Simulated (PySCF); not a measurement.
# C2H6O3Sn: results and run times by method

C2H6O3Sn has 12 atoms, and is taken here as neutral and with spin multiplicity 1. A run at the CCSD(T)/def2-SVP level (126 basis functions) finished in 7.8 min in PySCF, on 2 threads of an Intel Xeon at 2.5 GHz (Skylake/Cascade Lake).

Neighbour distances include: Sn–O 1.95 to 1.96 Å, Sn–C 2.10 Å, C–C 1.33 Å, O–H 0.96 Å. Single points, computed with PySCF 2.14.0. Settings: density fitting; core potential. Hardware for each run: 2 threads of an Intel Xeon at 2.5 GHz (Skylake/Cascade Lake).

| Method | Basis | Energy (hartree) | Correlation energy (hartree) | HOMO–LUMO gap (eV) | Dipole (D) | Wall time | Notes |
| --- | --- | --- | --- | --- | --- | --- | --- |
| PBE-D4 | def2-TZVPP (289 functions) | −519.62777 | – | 4.96 | 0.75 | 74 s |  |
| SVWN5 | def2-TZVPP (289 functions) | −517.29203 | – | 4.89 | 0.78 | 60 s |  |
| r²SCAN-D4 | def2-TZVPP (289 functions) | −519.89163 | – | 5.51 | 0.80 | 2.1 min |  |
| B3LYP-D4 | def2-TZVPP (289 functions) | −520.05688 | – | 7.01 | 0.81 | 54 s |  |
| PBE0-D4 | def2-TZVPP (289 functions) | −519.63820 | – | 7.51 | 0.80 | 54 s |  |
| ωB97M-V | def2-TZVPP (289 functions) | −519.81522 | – | 11.76 | 0.79 | 5.3 min |  |
| B2PLYP | def2-TZVPP (289 functions) | −519.54487 | – | – | – | 68 s | 9 frozen orbitals |
| MP2 | def2-TZVPP (289 functions) | −518.71243 | −1.37576 | – | – | 23 s | 9 frozen orbitals |
| CCSD(T) | def2-SVP (126 functions) | −517.94067 | −1.00904 | – | – | 7.8 min | 9 frozen orbitals |

On like hardware and at like settings, ωB97M-V/def2-TZVPP took about 4.3 times as long as PBE-D4/def2-TZVPP, B2PLYP/def2-TZVPP about as long and MP2/def2-TZVPP about 0.31 times. A ratio under one can come from fewer iterations or a quieter host. No ratio to PBE-D4/def2-TZVPP is drawn for CCSD(T)/def2-SVP, since the runs differ in settings.

The CCSD(T)/def2-SVP run was launched with `python input.py`.

Each time is the wall time of a single run on a host shared with other jobs, which makes it rough. Results belong to these settings; their convergence is not shown here.
